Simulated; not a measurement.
The cost of calculations on BSnH4F

BSnH4F has 7 atoms, and is taken here as neutral and with spin multiplicity 1. A run at the CCSD(T)/def2-TZVPP level (168 basis functions) needed 56 s, on 2 threads of an Arm Neoverse V2.

Neighbour distances: B–Sn 2.32 Å, B–F 1.33 Å, Sn–H 1.73 to 2.09 Å, B–H 1.19 to 1.29 Å. Single points, run with an electronic-structure code. Settings: def2-TZVPP (168 functions); core potential. Each one ran with 2 threads of an Arm Neoverse V2.

Method     Energy (hartree)  Correlation energy (hartree)  HOMO–LUMO gap (eV)  Wall time  Notes
PBE-D4     −341.30694        –                             –                   1.7 s
r²SCAN-D4  −341.47050        –                             –                   3.8 s
B3LYP-D4   −341.54207        –                             –                   2.2 s
PBE0-D4    −341.32125        –                             4.38                2.3 s
ωB97M-V    −341.34641        –                             –                   8.0 s
CCSD(T)    −340.58240        −0.73894                      –                   56 s       6 frozen orbitals

With matching settings and hardware, r²SCAN-D4 took about 2.2 times as long as PBE-D4, ωB97M-V about 4.7 times and CCSD(T) about 33 times.

The CCSD(T) run was launched with:
    dft run in.yaml --threads 2 --pin off --events-out ev --progress --plain --max-ram 4352MiB

Each time is the wall time of a single run on a host shared with other jobs, which makes it rough. The times of the program are those of a development build of December 2026. Unless noted, its times include a search for a lower state from other starts. Results belong to these settings; their convergence is not shown here.
